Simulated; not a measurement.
# C6H9B at 4 levels of theory: results, times and hardware

C6H9B (SMILES BC=CC=CC=C) has 16 atoms, and is taken here as neutral and with spin multiplicity 1. A run at the CCSD(T)/def2-SVP level (143 basis functions) needed 1.7 min, on 2 threads of an AMD EPYC (Zen 3). Every run below took under five minutes.

Neighbour distances: C–C 1.36 to 1.44 Å, B–C 1.53 Å, C–H 1.10 to 1.11 Å, B–H 1.22 Å. Single points, computed with an electronic-structure code. Each run used 2 threads of an AMD EPYC (Zen 3).
- PBE0 (def2-SVPD, 212 functions; also forces): 20 s; energy −258.32823 hartree, HOMO–LUMO gap 4.03 eV, dipole 3.18 D
- MP2 (def2-TZVPP, 343 functions; 7 frozen orbitals): 39 s; energy −258.21912 hartree, correlation energy −1.06126 hartree
- CCSD(T) (def2-SVP, 143 functions; 7 frozen orbitals): 1.7 min; energy −257.86358 hartree, correlation energy −0.98567 hartree

No ratio to PBE0/def2-SVPD is drawn for MP2/def2-TZVPP or CCSD(T)/def2-SVP, since the runs differ in settings.

Another geometry was used too. Neighbour distances: C–C 1.33 to 1.44 Å, B–C 1.54 Å, C–H 1.08 to 1.09 Å, B–H 1.17 Å. Single point, run with an electronic-structure code. Settings: def2-SVP (143 functions); no search from other starts. r²SCAN-D4 took 6.6 s on 2 threads of an AMD EPYC (Zen 3). Result: energy −258.46370 hartree, HOMO–LUMO gap 3.13 eV.

The CCSD(T)/def2-SVP run was launched with `dft run input.yaml --threads 2 --pin off --max-ram 5220MiB --events-out events.jsonl --progress --plain --runs-dir runs`.

Each time is the wall time of a single run on a host shared with other jobs, which makes it rough. The program was a development build of December 2026, and later builds may differ in speed. Unless noted, its times include a search for a lower state from other starts. The results hold for the settings shown, and need not be converged.
